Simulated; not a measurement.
# Zn2Cl at 2 levels of theory: results, times and hardware

The system is a periodic cell of composition Zn2Cl. A run at the r²SCAN level (6 atoms, 6×8×6 k mesh) finished in 7.9 min, on 1 thread of an Arm Neoverse V1. Every run below took under ten minutes.

Cell: 6 atoms, edges of 5.258, 3.780 and 6.371 Å, angles of 90°, 90.3° and 90°, 21.11 Å³ per atom. Single points with forces, stress, bands on a path, DOS, Bader charges, populations and fields on a grid, run with an electronic-structure code. Settings: a 6×8×6 k mesh; no spin polarisation. Hardware for each run: 1 thread of an Arm Neoverse V1.

| Method | Basis | Gap (eV) | Pressure (GPa) | Largest force (eV/Å) | Wall time |
| --- | --- | --- | --- | --- | --- |
| PBE | PAW, 420 eV | none | 0.0 | 0.002 | 5.1 min |
| r²SCAN | PAW, 500 eV | none | −2.1 | 0.135 | 7.9 min |

No ratio is drawn from the two times, since the runs differ in settings.

The r²SCAN run was launched with `dft run input.yaml --threads 1 --pin off --max-ram 2560MiB --backend cpu --events-out ev --progress --plain --runs-dir out`.

Each time is the wall time of a single run on a host shared with other jobs, which makes it rough. The times of the program are those of a development build of December 2026. Results belong to these settings; their convergence is not shown here.
